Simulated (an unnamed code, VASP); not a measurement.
# The cost of calculations on MgC63

The system is a supercell of composition MgC63 with a charge of −2 per cell. A run at the HSE06 level (64 atoms, 1×1×1 shifted k mesh) took 44 s in the unnamed code, on 7 threads of an Arm Neoverse V2.

Cell: 64 atoms, edges of 7.108 Å, angles of 90°, 5.61 Å³ per atom. Single point with forces, populations and analysis of states, computed with the unnamed code. Settings: plane waves to 420 eV with PAW; a 1×1×1 shifted k mesh; no spin polarisation; symmetry off. HSE06 took 44 s on 7 threads of an Arm Neoverse V2. Result: largest force 0.208 eV/Å.

At one k point in this cell, the results of HSE06 may be off.

The cell is the same as above. Single point with forces and stress, computed with VASP 6.6.1. Settings: plane waves to 520 eV with PAW (C, Mg); a 1×1×1 shifted k mesh; no spin polarisation; symmetry off; PBEsol with 1 MPI rank on an Intel Xeon (Emerald Rapids). Result: largest force 0.296 eV/Å.

The HSE06 run was launched with `dft run in.yaml --threads 7 --pin off --max-ram 13300MiB --runs-dir r --events-out ev --progress --plain`.

Times are wall-clock times, each measured once on a host shared with other jobs, which makes it rough. The times of the unnamed code are those of a development build of December 2026. The 1×1×1 mesh is coarse, and a denser one would cost more. Results belong to these settings; their convergence is not shown here.
